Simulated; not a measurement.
# How long does PBE0 take for C32H18F6N6?

C32H18F6N6 has 62 atoms, and is taken here with a charge of +1 and with spin multiplicity 2. A run at the PBE0-D3(BJ)-ATM/cc-pVDZ level (706 basis functions) finished in 17 s, on one NVIDIA H100 GPU and 2 threads of an AMD EPYC 7R13 (Zen 3). Every run below took under a minute.

Neighbour distances: C–F 1.34 to 1.35 Å, C–N 1.33 to 1.35 Å, C–C 1.39 to 1.51 Å, C–H 1.09 to 1.10 Å. Single points, run with an electronic-structure code. Settings: unrestricted; no search from other starts; density fitting. Each one ran with one NVIDIA H100 GPU and 2 threads of an AMD EPYC 7R13 (Zen 3).

| Method | Basis | Energy (hartree) | Wall time | Notes |
| --- | --- | --- | --- | --- |
| PBE-D4 | def2-SVP (706 functions) | −2153.68665 | 20 s | started from an earlier run |
| PBE0-D3(BJ)-ATM | cc-pVDZ (706 functions) | −2155.47043 | 17 s | also forces |

No cost ratio is given, since the runs differ in settings.

The PBE0-D3(BJ)-ATM/cc-pVDZ run was launched with `dft run in.yaml --threads 2 --pin off --events-out ev --progress --plain --max-ram 32768MiB --backend cuda --devices 0, --max-vram 18GiB`.

Each time is the wall time of a single run on a shared host, where other jobs can slow it. Other jobs may have used the GPU too. The times of the program are those of a development build of December 2026. Results belong to these settings; their convergence is not shown here.
